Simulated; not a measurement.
What PBE and PBE0 cost for P3Se7

P3Se7 has 10 atoms, and is taken here with a charge of −1 and with spin multiplicity 1. A run at the PBE0-D4/def2-TZVP level (447 basis functions) took 77 s, on 6 threads of an Intel Xeon at 2.5 GHz.

Neighbour distances: Se–Se 2.32 to 2.91 Å, P–Se 2.10 to 2.35 Å, P–P 2.28 Å. Single points, run with an electronic-structure code. Settings: def2-TZVP (447 functions); no search from other starts. Each run used 6 threads of an Intel Xeon at 2.5 GHz.

Method   Energy (hartree)  HOMO–LUMO gap (eV)  Wall time  Notes
PBE-D4   −17832.39052      1.48                20 s       started from an earlier run
PBE0-D4  −17832.97193      2.95                77 s

No cost ratio is given, since the runs differ in settings.

The PBE0-D4 run was launched with:
    dft run in.yaml --threads 6 --pin off --events-out ev --progress --plain --max-ram 7833MiB

Each time is the wall time of a single run on a host shared with other jobs, which makes it rough. The times of the program are those of a development build of December 2026. The results hold for the settings shown, and need not be converged.
